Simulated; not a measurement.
# How long does r²SCAN take for Ga3AlN4?

The system is a crystal of composition Ga3AlN4. A relaxation of cell and atoms at the r²SCAN level (16 atoms, 6×6×6 k mesh) needed 5.5 min, on 2 threads of an Arm Neoverse V2.

Starting cell: 16 atoms, space group Cmc2_1, edges of 5.132, 6.328 and 6.328 Å, angles of 120°, 90° and 90°, 11.12 Å³ per atom. Relaxation of cell and atoms, run with an electronic-structure code. Further output: fields on a grid. Settings: plane waves to 500 eV with PAW; a 6×6×6 k mesh; no spin polarisation. r²SCAN took 5.5 min on 2 threads of an Arm Neoverse V2. Result: relaxed volume 11.13 Å³/atom, gap 2.92 eV.

Starting cell: 16 atoms, space group P6_3mc, edges of 5.187, 6.393 and 6.393 Å, angles of 120°, 90° and 90°, 11.47 Å³ per atom. Relaxation of cell and atoms, computed with an electronic-structure code. Settings: plane waves to 420 eV with PAW; a 6×6×6 k mesh; no spin polarisation. PBE took 2.2 min on 2 threads of an Arm Neoverse V1. Result: relaxed volume 11.48 Å³/atom, gap 2.29 eV.

The r²SCAN run was launched with `dft run input.yaml --threads 2 --pin off --max-ram 5120MiB --backend cpu --events-out ev --progress --plain --runs-dir out`.

Each time is the wall time of a single run on a host shared with other jobs, which makes it rough. The times of the program are those of a development build of December 2026. Gaps are read on the k mesh, which can miss the band edges. The results hold for the settings shown, and need not be converged.
